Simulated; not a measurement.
# In63P63S at 2 levels of theory: results, times and hardware

The system is a supercell of composition In63P63S with a charge of −1 per cell. A run at the r²SCAN level (127 atoms, 2×2×2 shifted k mesh) finished in 49 s, on one NVIDIA H100 GPU and 4 threads of an AMD EPYC 7R13 (Zen 3). Every run below took under a minute.

Cell: 127 atoms, edges of 16.711 Å, angles of 60°, 25.98 Å³ per atom. Single points with forces, computed with an electronic-structure code. Settings: spin-polarised; total moment held. Each run used one NVIDIA H100 GPU and 4 threads of an AMD EPYC 7R13 (Zen 3).
- PBE (plane waves to 420 eV with PAW (an earlier set); 1×1×1 mesh; started from an earlier run): 5.3 s; gap 0.07 eV, largest force 0.116 eV/Å, net moment 1.00 μB
- r²SCAN (plane waves to 500 eV with PAW (an earlier set); 2×2×2 shifted mesh): 49 s; no gap, largest force 0.197 eV/Å, net moment 1.00 μB

No ratio is drawn from the two times, since the runs differ in settings.

Each time is the wall time of a single run on a host shared with other jobs, which makes it rough. Other jobs may have used the GPU too. The times of the program are those of a development build of December 2026. With spin, its times can include a search for a lower state. Gaps lie between the cell's highest filled and lowest empty level on the k mesh. The results hold for the settings shown, and need not be converged.
